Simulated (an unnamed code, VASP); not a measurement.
# Timings for NiF2: PBE and r²SCAN

The system is a periodic cell of composition NiF2. A run at the r²SCAN level (6 atoms, 9×9×9 k mesh) took 7.7 min in VASP, with 1 MPI rank on an Intel Xeon.

Starting cell: 12 atoms, edges of 6.178 Å, angles of 59.8°, 13.82 Å³ per atom. Relaxation of cell and atoms, computed with the unnamed code. Further output: populations. Settings: plane waves to 420 eV with PAW; a 6×6×6 k mesh; spin-polarised; PBE. Result: relaxed volume 13.88 Å³/atom, gap 1.69 eV, net moment 4.00 μB.

Another cell: 6 atoms, space group Fd-3m, edges of 4.453 Å, angles of 60°, 10.41 Å³ per atom. Single point, computed with VASP 6.6.1. Settings: plane waves to 660 eV with PAW (F, Ni); a 9×9×9 k mesh; no spin polarisation. r²SCAN took 7.7 min with 1 MPI rank on an Intel Xeon. Result: no gap, pressure −4.1 GPa.

The time of r²SCAN includes a first step with PBE, which took 2.5 min.

Each step of the r²SCAN run was launched with `mpirun -np 1 vasp_std > vasp.out`.

Times are wall-clock times, each measured once on a host shared with other jobs, which makes it rough. Gaps are read on the k mesh, which can miss the band edges. The results hold for the settings shown, and need not be converged.
